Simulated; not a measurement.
C2H11NSi2 at 2 levels of theory: results, times and hardware

C2H11NSi2 has 16 atoms, and is taken here with a charge of −1 and with spin multiplicity 2. A run at the B3LYP/ANO-RCC-VTZP level (312 basis functions) needed 12 s, on one NVIDIA H100 GPU and 2 threads of an AMD EPYC 7R13 (Zen 3). Every run below took under a minute.

Neighbour distances include: Si–N 1.59 Å, Si–C 1.72 Å, C–N 1.34 Å, Si–H 1.36 to 1.37 Å. The geometry need not be a minimum. Single point with forces, run with an electronic-structure code. Settings: ANO-RCC-VTZP (312 functions); unrestricted. B3LYP took 12 s on one NVIDIA H100 GPU and 2 threads of an AMD EPYC 7R13 (Zen 3). Result: energy −717.88248 hartree.

Another geometry was used too. Neighbour distances include: Si–N 1.72 to 1.73 Å, Si–C 1.87 Å, C–N 1.46 Å, Si–H 1.48 to 1.49 Å. Single point, run with an electronic-structure code. Settings: 6-31++G** (164 functions); unrestricted. BLYP-D3(BJ) took 30 s on 2 threads of an AMD EPYC 7R13 (Zen 3). Result: energy −716.48975 hartree.

The B3LYP/ANO-RCC-VTZP run was launched with:
    dft run in.yaml --threads 2 --pin off --events-out ev --progress --plain --max-ram 32768MiB --backend cuda --devices 0, --max-vram 18GiB

Each time is the wall time of a single run on a host shared with other jobs, which makes it rough. Other jobs may have used the GPU too. The program was a development build of December 2026, and later builds may differ in speed. Unless noted, its times include a search for a lower state from other starts. The results hold for the settings shown, and need not be converged.
